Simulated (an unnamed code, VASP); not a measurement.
# LiPtBr3: PBEsol and r²SCAN

The system is a crystal of composition LiPtBr3. A relaxation of cell and atoms at the r²SCAN+rVV10 level (10 atoms, 6×6×2 k mesh) took 2.5 min in the unnamed code, on 4 threads of an Arm Neoverse V2.

Starting cell: 10 atoms, space group Cmcm, edges of 6.445, 6.445 and 11.313 Å, angles of 90°, 90° and 145.6°, 26.52 Å³ per atom. Relaxation of cell and atoms, computed with the unnamed code. Settings: plane waves to 500 eV with PAW; a 6×6×2 k mesh; no spin polarisation. r²SCAN+rVV10 took 2.5 min on 4 threads of an Arm Neoverse V2. Result: relaxed volume 26.60 Å³/atom, no gap.

The cell is the same as at the start above. Single point with forces and stress, computed with VASP 6.6.1. Settings: plane waves to 750 eV with PAW (Br, Li_sv, Pt); a 6×6×2 k mesh; no spin polarisation; PBEsol. Result: no gap, pressure 0.0 GPa, largest force 0.011 eV/Å.

The r²SCAN+rVV10 run was launched with `dft run input.yaml --threads 4 --pin off --max-ram 4608MiB --backend cpu --events-out ev --progress --plain --runs-dir out`.

Times are wall-clock times, each measured once on a host shared with other jobs, which makes it rough. The times of the unnamed code are those of a development build of December 2026. Results belong to these settings; their convergence is not shown here.
